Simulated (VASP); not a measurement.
# Timings for Si13C3: PBEsol and HSE06

The system is a periodic cell of composition Si13C3. A run at the HSE06 level (64 atoms, 1×1×1 k mesh) took 3.0 min in VASP, on one NVIDIA H100 GPU and 1 MPI rank on an AMD EPYC 7R13 (Zen 3). Every run below took under ten minutes.

Cell: 64 atoms, space group P1, edges of 10.155 Å, angles of 90°, 16.36 Å³ per atom. Single points with forces and stress, run with VASP 6.6.1. Settings: plane waves to 520 eV with PAW (C, Si); no spin polarisation.

| Method | k mesh | Pressure (GPa) | Largest force (eV/Å) | Wall time | Hardware | Notes |
| --- | --- | --- | --- | --- | --- | --- |
| PBEsol | 1×1×1 shifted | 0.2 | 0.067 | 8.2 min | 1 MPI rank, Intel Xeon 6975P-C (Granite Rapids) |  |
| HSE06 | 1×1×1 | −0.2 | 0.634 | 3.0 min | 1 × NVIDIA H100 + 1 MPI rank, AMD EPYC 7R13 (Zen 3) | PRECFOCK = Fast; also fields on a grid |

No cost ratio is given, since the runs differ in hardware and settings. The time of HSE06 includes a first step with PBE, which took 41 s. A busy host probably lengthened the run of HSE06.

Each step of the HSE06 run was launched with `mpirun -np 1 vasp_gam > vasp.out`.

Each time is the wall time of a single run on a host shared with other jobs, which makes it rough. Other jobs may have used the GPU too. Results belong to these settings; their convergence is not shown here.
